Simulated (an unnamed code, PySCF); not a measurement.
# What r²SCAN and CCSD(T) cost for C5H8BClO

C5H8BClO (SMILES C#CB(Cl)OC(C)C) has 16 atoms, and is taken here as neutral and with spin multiplicity 1. A run at the CCSD(T)/def2-SVP level (156 basis functions) took 50 s in the unnamed code, on 4 threads of an Arm Neoverse V2.

Neighbour distances include: B–Cl 1.79 Å, C–O 1.44 Å, B–O 1.34 Å, C–C 1.22 to 1.52 Å. Single points, computed with the unnamed code. Hardware for each run: 4 threads of an Arm Neoverse V2.

| Method | Basis | Energy (hartree) | Correlation energy (hartree) | Wall time | Notes |
| --- | --- | --- | --- | --- | --- |
| MP2 | def2-TZVPP (371 functions) | −754.55696 | −1.33760 | 12 s | 12 frozen orbitals |
| CCSD(T) | def2-SVP (156 functions) | −753.91344 | −1.17927 | 50 s | 12 frozen orbitals |

No cost ratio is given, since the runs differ in settings.

Another geometry was used too. Neighbour distances include: B–Cl 1.77 Å, C–O 1.42 Å, B–O 1.32 Å, C–C 1.20 to 1.53 Å. NMR calculation with field gradients, computed with PySCF 2.14.0 (with in-house routines). Settings: pcSseg-1 (183 functions); density fitting; PBE0. Result: mean C shielding 123.8 ppm, mean H shielding 29.81 ppm, HOMO–LUMO gap 7.13 eV.

Neighbour distances include: B–Cl 1.77 Å, C–O 1.42 Å, B–O 1.32 Å, C–C 1.20 to 1.53 Å. Single point, run with the unnamed code. Settings: def2-SVP (156 functions); no search from other starts. r²SCAN-D4 took 2.2 s on 4 threads of an Arm Neoverse V2. Result: energy −755.09687 hartree.

The CCSD(T)/def2-SVP run was launched with `dft run input.yaml --threads 4 --pin off --max-ram 7830MiB --events-out events.jsonl --progress --plain --runs-dir runs`.

Each time is the wall time of a single run on a shared host, where other jobs can slow it. The unnamed code was a development build of December 2026, and later builds may differ in speed. Unless noted, its times include a search for a lower state from other starts. The results hold for the settings shown, and need not be converged.
